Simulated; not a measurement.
# CoPdO2: results and run times by method

The system is a crystal of composition CoPdO2. A run at the r²SCAN level (8 atoms, 8×8×4 k mesh) took 3.4 min, on 1 thread of an Arm Neoverse V1. Every run below took under five minutes.

Starting cell: 8 atoms, space group P4/nmm, edges of 3.692, 3.692 and 7.706 Å, angles of 90°, 13.13 Å³ per atom. Relaxation of cell and atoms, computed with an electronic-structure code. Further output: populations. Settings: plane waves to 420 eV with PAW; a 6×6×2 k mesh; spin-polarised. PBE took 2.1 min on 1 thread of an Arm Neoverse V1. Result: relaxed volume 13.12 Å³/atom, no gap, net moment 3.34 μB.

Another cell: 8 atoms, space group P4/nmm, edges of 3.729, 3.729 and 7.534 Å, angles of 90°, 13.10 Å³ per atom. Single point with forces, stress and populations, run with an electronic-structure code. Settings: plane waves to 500 eV with PAW; an 8×8×4 k mesh; spin-polarised. r²SCAN took 3.4 min on 1 thread of an Arm Neoverse V1. Result: no gap, pressure 1.6 GPa, net moment 6.25 μB.

The r²SCAN run was launched with `dft run input.yaml --threads 1 --pin off --max-ram 2560MiB --backend cpu --events-out ev --progress --plain --runs-dir out`.

Times are wall-clock times, each measured once on a host shared with other jobs, which makes it rough. The program was a development build of December 2026, and later builds may differ in speed. With spin, its times can include a search for a lower state. Some runs may not have reached the lowest state. The results hold for the settings shown, and need not be converged.
